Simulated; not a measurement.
The cost of calculations on C3H7AlAu

C3H7AlAu (SMILES C[CH+][CH2][AlH][Au]) has 12 atoms, and is taken here with a charge of +1 and with spin multiplicity 1. A run at the CCSD(T)/def2-SVP level (127 basis functions) finished in 68 s, on 2 threads of an Arm Neoverse N1.

Neighbour distances include: Au–Al 2.31 Å, Al–C 2.21 Å, C–C 1.38 to 1.48 Å, Al–H 1.58 Å. Single points, computed with an electronic-structure code. Settings: core potential. Each one ran with 2 threads of an Arm Neoverse N1.

Method   Basis                       Energy (hartree)  Correlation energy (hartree)  Wall time  Notes
MP2      def2-TZVPP (289 functions)  −495.42239        −1.19302                      20 s       8 frozen orbitals
CCSD(T)  def2-SVP (127 functions)    −494.88872        −0.88190                      68 s       8 frozen orbitals

No cost ratio is given, since the runs differ in settings.

The CCSD(T)/def2-SVP run was launched with:
    dft run input.yaml --threads 2 --pin off --max-ram 4350MiB --events-out events.jsonl --progress --plain --runs-dir runs

Each time is the wall time of a single run on a host shared with other jobs, which makes it rough. The times of the program are those of a development build of December 2026. Unless noted, its times include a search for a lower state from other starts. The results hold for the settings shown, and need not be converged.
